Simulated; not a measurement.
# How long does HSE06 take for Si52P?

The system is a supercell of composition Si52P. A run at the HSE06 level (53 atoms, 1×1×1 shifted k mesh) needed 34 s, on one NVIDIA H100 GPU and 4 threads of an AMD EPYC 7R13 (Zen 3), building on an earlier run. Every run below took under a minute.

Cell: 53 atoms, edges of 11.603 Å, angles of 60°, 20.84 Å³ per atom. Single points with forces, computed with an electronic-structure code. Settings: spin-polarised; total moment held. Hardware for each run: one NVIDIA H100 GPU and 4 threads of an AMD EPYC 7R13 (Zen 3).

| Method | Basis | k mesh | Gap (eV) | Largest force (eV/Å) | Net moment (μB) | Wall time | Notes |
| --- | --- | --- | --- | --- | --- | --- | --- |
| PBE | PAW (an earlier set), 420 eV | 2×2×2 shifted | 0.02 | 0.007 | 1.00 | 9.3 s | started from an earlier run; also populations, field gradients and analysis of states |
| r²SCAN | PAW (an earlier set), 500 eV | 2×2×2 shifted | 0.10 | 0.213 | 1.00 | 4.6 s |  |
| HSE06 | PAW (an earlier set), 420 eV | 1×1×1 shifted | – | 0.516 | – | 34 s | started from an earlier run; also populations, field gradients and analysis of states |

No ratio to PBE is drawn for r²SCAN or HSE06, since the runs differ in settings. At one k point in this cell, the results of HSE06 may be off.

Each time is the wall time of a single run on a host shared with other jobs, which makes it rough. Other jobs may have used the GPU too. The times of the program are those of a development build of December 2026. With spin, its times can include a search for a lower state. Gaps lie between the cell's highest filled and lowest empty level on the k mesh. The results hold for the settings shown, and need not be converged.
